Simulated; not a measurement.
# W3S8 at 5 levels of theory: results, times and hardware

W3S8 has 11 atoms, and is taken here as neutral and with spin multiplicity 1. A run at the RPA@PBE/def2-SVP level (240 basis functions) finished in 18 s, on 4 threads of an Intel Xeon Platinum 8488C (Sapphire Rapids), building on an earlier run. Every run below took under a minute.

Neighbour distances: W–W 2.98 Å, W–S 2.11 to 2.38 Å. Single points, run with an electronic-structure code. Settings: no search from other starts; core potential; started from an earlier run. Each run used 4 threads of an Intel Xeon Platinum 8488C (Sapphire Rapids).
- PBE-D4 (def2-SVP, 240 functions): 9.0 s; energy −3385.19231 hartree, HOMO–LUMO gap 0.72 eV
- r²SCAN-D4 (def2-TZVP, 416 functions): 27 s; energy −3387.43456 hartree, HOMO–LUMO gap 0.94 eV
- PBE0-D4 (def2-SVP, 240 functions): 17 s; energy −3385.22142 hartree, HOMO–LUMO gap 2.25 eV
- MP2 (def2-SVP, 240 functions; 40 frozen orbitals): 21 s; energy −3381.02068 hartree, correlation energy −2.32097 hartree
- RPA@PBE (def2-SVP, 240 functions; 40 frozen orbitals): 18 s; energy −3381.66137 hartree, correlation energy −3.11482 hartree

No ratio to PBE-D4/def2-SVP is drawn for the higher levels, because of different settings or a start from an earlier run.

The RPA@PBE/def2-SVP run was launched with `dft run in.yaml --threads 4 --pin off --events-out ev --progress --plain --max-ram 6963MiB`.

Times are wall-clock times, each measured once on a shared host, where other jobs can slow it. The times of the program are those of a development build of December 2026. The results hold for the settings shown, and need not be converged.
